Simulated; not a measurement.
# Timings for C3H9F2NSeZr: PBE, CCSD(T) and more

C3H9F2NSeZr has 17 atoms, and is taken here with a charge of +1 and with spin multiplicity 2. A run at the CCSD(T)/def2-TZVPP level (416 basis functions) finished in 12 min, on one NVIDIA H100 GPU and 4 threads of an AMD EPYC 7R13 (Zen 3).

Neighbour distances include: Zr–Se 2.59 Å, Zr–F 1.91 Å, Zr–N 2.00 Å, Zr–C 3.02 to 3.06 Å. Single points, run with an electronic-structure code. Settings: unrestricted; core potential. Each one ran with one NVIDIA H100 GPU and 4 threads of an AMD EPYC 7R13 (Zen 3).

| Method | Basis | Energy (hartree) | Correlation energy (hartree) | Wall time | Notes |
| --- | --- | --- | --- | --- | --- |
| PBE-D4 | def2-TZVPP (416 functions) | −2822.14971 | – | 7.0 s |  |
| r²SCAN-D4 | def2-TZVPP (416 functions) | −2822.73212 | – | 11 s |  |
| B3LYP-D4 | def2-TZVPP (416 functions) | −2822.97680 | – | 7.5 s |  |
| PBE0-D4 | def2-TZVPP (416 functions) | −2822.20364 | – | 7.5 s |  |
| ωB97M-V | def2-TZVPP (416 functions) | −2822.52519 | – | 12 s |  |
| B2PLYP | def2-TZVPP (416 functions) | −2822.16528 | – | 12 s | 15 frozen orbitals |
| MP2 | def2-QZVPP (782 functions) | −2821.02584 | −2.28422 | 41 s | 15 frozen orbitals |
| CCSD(T) | def2-TZVPP (416 functions) | −2820.62304 | −1.95105 | 12 min | 15 frozen orbitals |

No ratio to PBE-D4/def2-TZVPP is drawn for the higher levels, because of different settings or searches for a lower state.

The CCSD(T)/def2-TZVPP run was launched with `dft run in.yaml --threads 4 --pin off --events-out ev --progress --plain --max-ram 46080MiB --backend cuda --devices 0, --max-vram 37GiB`.

Times are wall-clock times, each measured once on a host shared with other jobs, which makes it rough. Other jobs may have used the GPU too. The program was a development build of December 2026, and later builds may differ in speed. Unless noted, its times include a search for a lower state from other starts. The results hold for the settings shown, and need not be converged.
